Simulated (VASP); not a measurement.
# In6Sb6: results and run times by method

The system is a supercell of composition In6Sb6. A run at the r²SCAN level (12 atoms, 9×9×2 k mesh) took 37 min in VASP, with 1 MPI rank on an AMD EPYC (Zen 5).

Cell: 12 atoms, edges of 4.636, 4.636 and 22.713 Å, angles of 90°, 90° and 120°, 35.23 Å³ per atom. Single point with forces, stress and fields on a grid, computed with VASP 6.6.1. Settings: plane waves to 440 eV with PAW (In_d, Sb); a 9×9×2 k mesh; no spin polarisation. r²SCAN took 37 min with 1 MPI rank on an AMD EPYC (Zen 5). Result: gap 0.02 eV, pressure 0.0 GPa.

The time of r²SCAN includes a first step with PBE, which took 6.0 min.

Another structure of this composition: 12 atoms, edges of 4.692, 4.692 and 22.984 Å, angles of 90°, 90° and 120°, 36.51 Å³ per atom. Single point with forces and stress, computed with VASP 6.6.1. Settings: plane waves to 400 eV with PAW (In_d, Sb); a 9×9×2 k mesh; no spin polarisation. PBE took 6.0 min with 1 MPI rank on an Intel Xeon (Emerald Rapids). Result: no gap, pressure 0.0 GPa.

Each step of the r²SCAN run was launched with `mpirun -np 1 vasp_std > vasp.out`.

Times are wall-clock times, each measured once on a shared host, where other jobs can slow it. Gaps lie between the cell's highest filled and lowest empty level on the k mesh. The results hold for the settings shown, and need not be converged.
